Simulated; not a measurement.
# Bi at 3 levels of theory: results, times and hardware

The system is a periodic cell of composition Bi. A run at the HSE06 level (4 atoms, 3×3×3 k mesh) needed 99 s, on 2 threads of an Intel Xeon at 2.5 GHz (Skylake/Cascade Lake). Every run below took under five minutes.

Cell: 4 atoms, edges of 4.656, 4.659 and 6.457 Å, angles of 90°, 90.5° and 90°, 35.01 Å³ per atom. Single points with forces, stress and field gradients, computed with an electronic-structure code. Settings: no spin polarisation. Hardware for each run: 2 threads of an Intel Xeon at 2.5 GHz (Skylake/Cascade Lake).

| Method | Basis | k mesh | Gap (eV) | Pressure (GPa) | Largest force (eV/Å) | Wall time | Notes |
| --- | --- | --- | --- | --- | --- | --- | --- |
| PBEsol | PAW with unfrozen cores, 260 eV | 7×7×5 | none | −2.5 | 0.001 | 31 s |  |
| r²SCAN | PAW (an earlier set), 500 eV | 7×7×5 | none | −1.1 | 0.023 | 45 s | also populations |
| HSE06 | PAW (an earlier set), 420 eV | 3×3×3 | 0.05 | −1.7 | 0.115 | 99 s | also populations and fields on a grid |

No ratio to PBEsol is drawn for r²SCAN or HSE06, since the runs differ in settings.

The HSE06 run was launched with `dft run input.yaml --threads 2 --pin off --max-ram 5120MiB --backend cpu --events-out ev --progress --plain --runs-dir out`.

Each time is the wall time of a single run on a shared host, where other jobs can slow it. The program was a development build of December 2026, and later builds may differ in speed. Gaps are read on the k mesh, which can miss the band edges. The results hold for the settings shown, and need not be converged.
